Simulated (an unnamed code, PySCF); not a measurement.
# Timings for CH7NSi: PBE, CCSD(T) and more

CH7NSi has 10 atoms, and is taken here as neutral and with spin multiplicity 1. A run at the CCSD(T)/def2-TZVPP level (202 basis functions) finished in 28 s in the unnamed code, on 2 threads of an Intel Xeon Platinum 8375C (Ice Lake).

Neighbour distances include: Si–N 1.72 Å, C–N 1.45 Å, Si–H 1.49 to 1.50 Å, N–H 1.01 Å. Single points, run with the unnamed code. Hardware for each run: 2 threads of an Intel Xeon Platinum 8375C (Ice Lake).

| Method | Basis | Energy (hartree) | Correlation energy (hartree) | HOMO–LUMO gap (eV) | Wall time | Notes |
| --- | --- | --- | --- | --- | --- | --- |
| BLYP-D4 | def2-TZVPP (202 functions) | −386.57358 | – | – | 1.7 s |  |
| PBE-D4 | def2-TZVPP (202 functions) | −386.33394 | – | – | 1.7 s |  |
| B97M-V | def2-TZVPP (202 functions) | −386.53045 | – | – | 6.0 s |  |
| r²SCAN-D4 | def2-TZVPP (202 functions) | −386.52850 | – | – | 3.0 s |  |
| HF | STO-3G (26 functions) | −380.82136 | – | – | 0.10 s |  |
| B3LYP-D4 | def2-TZVPP (202 functions) | −386.65594 | – | – | 2.0 s |  |
| PBE0-D4 | def2-TZVPP (202 functions) | −386.37836 | – | 7.27 | 2.1 s |  |
| ωB97M-V | def2-TZVPP (202 functions) | −386.53441 | – | – | 7.0 s |  |
| B2PLYP | def2-TZVPP (202 functions) | −386.40781 | – | – | 5.5 s | 7 frozen orbitals |
| MP2 | def2-QZVPP (394 functions) | −385.95915 | −0.55927 | – | 16 s | 7 frozen orbitals |
| RPA@PBE | def2-TZVPP (202 functions) | −386.26642 | −0.91816 | – | 3.7 s | 7 frozen orbitals |
| CCSD(T) | def2-TZVPP (202 functions) | −385.97073 | −0.58521 | – | 28 s | 7 frozen orbitals |

At the same numerical settings on the same kind of machine, B2PLYP/def2-TZVPP took about 3.2 times as long as PBE-D4/def2-TZVPP, RPA@PBE/def2-TZVPP about 2.2 times and CCSD(T)/def2-TZVPP about 16 times. No ratio to PBE-D4/def2-TZVPP is drawn for MP2/def2-QZVPP, since the runs differ in settings.

Another geometry was used too. Neighbour distances include: Si–N 1.73 Å, C–N 1.44 Å, Si–H 1.49 to 1.50 Å, N–H 1.01 Å. NMR calculations, run with PySCF 2.14.0 (with in-house routines). Settings: pcSseg-2 (213 functions); density fitting. Hardware for each run: 1 thread of an Arm Neoverse V2.

| Method | Mean C shielding (ppm) | Mean H shielding (ppm) | HOMO–LUMO gap (eV) |
| --- | --- | --- | --- |
| PBE | 144.7 | 27.96 | 4.87 |
| B3LYP | 145.4 | 28.30 | 6.52 |

The CCSD(T)/def2-TZVPP run was launched with `dft run in.yaml --threads 2 --pin off --events-out ev --progress --plain --max-ram 4352MiB`.

Each time is the wall time of a single run on a host shared with other jobs, which makes it rough. The unnamed code was a development build of December 2026, and later builds may differ in speed. Unless noted, its times include a search for a lower state from other starts. The results hold for the settings shown, and need not be converged.
